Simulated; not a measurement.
# What HF and r²SCAN cost for CH2OSe

CH2OSe (SMILES C=[Se]=O) has 5 atoms, and is taken here as neutral and with spin multiplicity 1. A run at the r²SCAN-D4/def2-SVP level (70 basis functions) took 1.0 s, on 2 threads of an Arm Neoverse V1. Every run below took under ten seconds.

Neighbour distances: Se–O 1.60 Å, C–Se 1.76 Å, C–H 1.07 to 1.08 Å. Single points, computed with an electronic-structure code. Each run used 2 threads of an Arm Neoverse V1.

| Method | Basis | Energy (hartree) | Wall time | Notes |
| --- | --- | --- | --- | --- |
| r²SCAN-D4 | def2-SVP (70 functions) | −2515.54690 | 1.0 s | no search from other starts |
| HF | STO-3G (30 functions) | −2485.73274 | 0.12 s |  |

No cost ratio is given, since the runs differ in settings.

The r²SCAN-D4/def2-SVP run was launched with `dft run input.yaml --threads 2 --pin off --max-ram 4350MiB --events-out events.jsonl --progress --plain --runs-dir runs`.

Each time is the wall time of a single run on a host shared with other jobs, which makes it rough. The program was a development build of December 2026, and later builds may differ in speed. Unless noted, its times include a search for a lower state from other starts. The results hold for the settings shown, and need not be converged.
